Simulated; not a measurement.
# How long does PBE0 take for NbH4O4F?

NbH4O4F has 10 atoms, and is taken here as neutral and with spin multiplicity 3, which need not be its ground state. A run at the PBE0/def2-SVPD level (181 basis functions) took 43 s, on 2 threads of an AMD EPYC 9R45 (Zen 5). Every run below took under a minute.

Neighbour distances: Nb–F 1.93 Å, Nb–O 1.85 to 1.89 Å, O–H 0.96 Å. Single point, computed with an electronic-structure code. Settings: def2-SVPD (181 functions); unrestricted; core potential. PBE0 took 43 s on 2 threads of an AMD EPYC 9R45 (Zen 5). Result: energy −459.48088 hartree.

Another geometry was used too. Neighbour distances: Nb–F 1.94 Å, Nb–O 1.77 to 1.87 Å, O–H 0.96 Å. Single point, run with an electronic-structure code. Settings: def2-SVP (121 functions); unrestricted; no search from other starts; core potential. r²SCAN-D4 took 3.0 s on 2 threads of an AMD EPYC 9R45 (Zen 5). Result: energy −459.70542 hartree.

The PBE0/def2-SVPD run was launched with `dft run input.yaml --threads 2 --pin off --max-ram 5220MiB --events-out events.jsonl --progress --plain --runs-dir runs`.

Times are wall-clock times, each measured once on a host shared with other jobs, which makes it rough. The times of the program are those of a development build of December 2026. Unless noted, its times include a search for a lower state from other starts. Results belong to these settings; their convergence is not shown here.
